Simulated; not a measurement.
# SiH3OF at 2 levels of theory: results, times and hardware

SiH3OF has 6 atoms, and is taken here as neutral and with spin multiplicity 1. A geometry optimisation at the r²SCANh/def2-SVP level (61 basis functions) needed 22 s, on 1 thread of an Arm Neoverse V1.

Neighbour distances at the start: Si–F 1.65 Å, Si–H 1.53 Å, O–H 0.97 to 0.98 Å. No bond of normal length joins SiHF and H2O, which come within 2.61 Å. Geometry optimisation, computed with an electronic-structure code. Settings: def2-SVP (61 functions). r²SCANh took 22 s on 1 thread of an Arm Neoverse V1. Result: energy −466.01837 hartree, dipole 3.99 D.

Neighbour distances at the start: Si–F 1.62 Å, Si–H 1.52 Å, O–H 0.95 to 0.97 Å. No bond of normal length joins SiHF and H2O, which come within 2.67 Å. Geometry optimisation, computed with an electronic-structure code. Settings: def2-SVP (61 functions). HF took 21 s on 1 thread of an Intel Xeon Platinum 8259CL (Cascade Lake). Result: energy −464.75840 hartree, dipole 4.13 D.

The r²SCANh run was launched with `dft run input.yaml --threads 1 --pin off --max-ram 2048MiB --backend cpu --events-out ev --progress --plain --runs-dir out`.

Each time is the wall time of a single run on a host shared with other jobs, which makes it rough. The program was a development build of December 2026, and later builds may differ in speed. Unless noted, its times include a search for a lower state from other starts. Results belong to these settings; their convergence is not shown here.
